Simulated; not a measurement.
# Timings for GeH4S3: HF and r²SCAN

GeH4S3 (SMILES SS[S][GeH3]) has 8 atoms, and is taken here as neutral and with spin multiplicity 1. A run at the r²SCAN-D4/def2-SVP level (106 basis functions) took 2.3 s, on 2 threads of an Arm Neoverse V1.

Neighbour distances: Ge–S 2.22 Å, S–S 2.04 to 2.07 Å, Ge–H 1.49 to 1.50 Å, S–H 1.34 Å. Single points, run with an electronic-structure code. Each run used 2 threads of an Arm Neoverse V1.
- r²SCAN-D4 (def2-SVP, 106 functions; no search from other starts): 2.3 s; energy −3273.27752 hartree, HOMO–LUMO gap 4.27 eV
- HF (STO-3G, 49 functions): 0.24 s; energy −3233.64361 hartree

No cost ratio is given, since the runs differ in settings.

The r²SCAN-D4/def2-SVP run was launched with `dft run input.yaml --threads 2 --pin off --max-ram 5220MiB --events-out events.jsonl --progress --plain --runs-dir runs`.

Each time is the wall time of a single run on a host shared with other jobs, which makes it rough. The program was a development build of December 2026, and later builds may differ in speed. Unless noted, its times include a search for a lower state from other starts. Results belong to these settings; their convergence is not shown here.
